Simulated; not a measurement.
# WH7O2F at 2 levels of theory: results, times and hardware

WH7O2F has 11 atoms, and is taken here as neutral and with spin multiplicity 1. A geometry optimisation at the CAM-B3LYP/def2-SVP level (109 basis functions) needed 19 s, on 4 threads of an Intel Xeon at 2.6 GHz (Ice Lake). Every run below took under a minute.

Neighbour distances at the start: W–O 1.88 to 1.93 Å, W–H 1.67 to 1.69 Å, F–H 0.93 Å, O–H 0.96 Å. No bond of normal length joins WH6O2 and HF, which come within 2.20 Å. Geometry optimisation, computed with an electronic-structure code. Settings: def2-SVP (109 functions); core potential. CAM-B3LYP took 19 s on 4 threads of an Intel Xeon at 2.6 GHz (Ice Lake). Result: energy −321.27770 hartree, dipole 2.36 D.

Neighbour distances at the start: W–O 1.90 to 1.93 Å, W–H 1.68 to 1.70 Å, F–H 0.93 Å, O–H 0.97 Å. No bond of normal length joins WH6O2 and HF, which come within 2.20 Å. Geometry optimisation, run with an electronic-structure code. Settings: def2-SVP (109 functions); core potential. revPBE-D4 took 21 s on 2 threads of an Arm Neoverse V2. Result: energy −321.42856 hartree, dipole 2.41 D.

The CAM-B3LYP run was launched with `dft run input.yaml --threads 4 --pin off --max-ram 5120MiB --backend cpu --events-out ev --progress --plain --runs-dir out`.

Times are wall-clock times, each measured once on a host shared with other jobs, which makes it rough. The times of the program are those of a development build of December 2026. Unless noted, its times include a search for a lower state from other starts. The results hold for the settings shown, and need not be converged.
